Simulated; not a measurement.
# How long does CCSD(T) take for ZrNH5O3?

ZrNH5O3 (SMILES [NH2][Zr]([OH])([OH])[OH]) has 10 atoms, and is taken here as neutral and with spin multiplicity 1. A run at the CCSD(T)/def2-TZVPP level (250 basis functions) needed 8.0 s, on one NVIDIA H100 GPU and 2 threads of an AMD EPYC 7R13 (Zen 3). Every run below took under a minute.

Neighbour distances: Zr–O 1.93 to 1.94 Å, Zr–N 2.04 Å, O–H 0.95 Å, N–H 1.01 Å. Single points, computed with an electronic-structure code. Settings: core potential.

| Method | Basis | Energy (hartree) | Correlation energy (hartree) | HOMO–LUMO gap (eV) | Dipole (D) | Wall time | Hardware | Notes |
| --- | --- | --- | --- | --- | --- | --- | --- | --- |
| BLYP-D4 | def2-TZVPP (250 functions) | −330.80438 | – | 4.71 | – | 3.4 s | 2 threads, AMD EPYC 7R13 (Zen 3) |  |
| revPBE-D4 | def2-TZVPP (250 functions) | −330.82848 | – | 4.82 | – | 3.1 s | 2 threads, AMD EPYC 7R13 (Zen 3) |  |
| B97M-V | def2-TZVPP (250 functions) | −330.79315 | – | 5.26 | – | 12 s | 2 threads, AMD EPYC 7R13 (Zen 3) |  |
| r²SCAN-D4 | def2-TZVPP (250 functions) | −330.75225 | – | 5.63 | 0.52 | 6.5 s | 2 threads, AMD EPYC 7R13 (Zen 3) | also forces |
| HSE06-D4 | def2-TZVPP (250 functions) | −330.53447 | – | 6.18 | – | 4.5 s | 2 threads, AMD EPYC 7R13 (Zen 3) |  |
| LC-ωPBE | def2-TZVPP (250 functions) | −330.71791 | – | 11.30 | – | 7.5 s | 2 threads, AMD EPYC 7R13 (Zen 3) |  |
| PBE0-D4 | def2-TZVPP (250 functions) | −330.54908 | – | 6.91 | – | 3.9 s | 2 threads, AMD EPYC 7R13 (Zen 3) |  |
| PBE-QIDH | def2-TZVPP (250 functions) | −330.45078 | – | – | – | 8.5 s | 2 threads, AMD EPYC 7R13 (Zen 3) | 4 frozen orbitals |
| MP2 | def2-QZVPP (459 functions) | −330.30356 | −1.42718 | – | – | 4.4 s | 1 × NVIDIA H100 + 2 threads, AMD EPYC 7R13 (Zen 3) | 4 frozen orbitals |
| RPA@PBE | def2-TZVPP (250 functions) | −330.74301 | −1.96422 | – | – | 8.0 s | 2 threads, AMD EPYC 7R13 (Zen 3) | 4 frozen orbitals |
| CCSD(T) | def2-TZVPP (250 functions) | −330.21385 | −1.35554 | – | – | 8.0 s | 1 × NVIDIA H100 + 2 threads, AMD EPYC 7R13 (Zen 3) | 4 frozen orbitals |

At the same numerical settings on the same kind of machine, B97M-V/def2-TZVPP took about 3.4 times as long as BLYP-D4/def2-TZVPP, PBE0-D4/def2-TZVPP about 1.1 times and PBE-QIDH/def2-TZVPP about 2.5 times. No ratio to BLYP-D4/def2-TZVPP is drawn for some of the others, because of different hardware or settings or possibly different loads on the hosts. A busy host probably lengthened the run of LC-ωPBE/def2-TZVPP.

The CCSD(T)/def2-TZVPP run was launched with `dft run in.yaml --threads 2 --pin off --events-out ev --progress --plain --max-ram 22528MiB --backend cuda --devices 0, --max-vram 18GiB`.

Times are wall-clock times, each measured once on a host shared with other jobs, which makes it rough. Other jobs may have used the GPU too. The program was a development build of December 2026, and later builds may differ in speed. Unless noted, its times include a search for a lower state from other starts. Results belong to these settings; their convergence is not shown here.
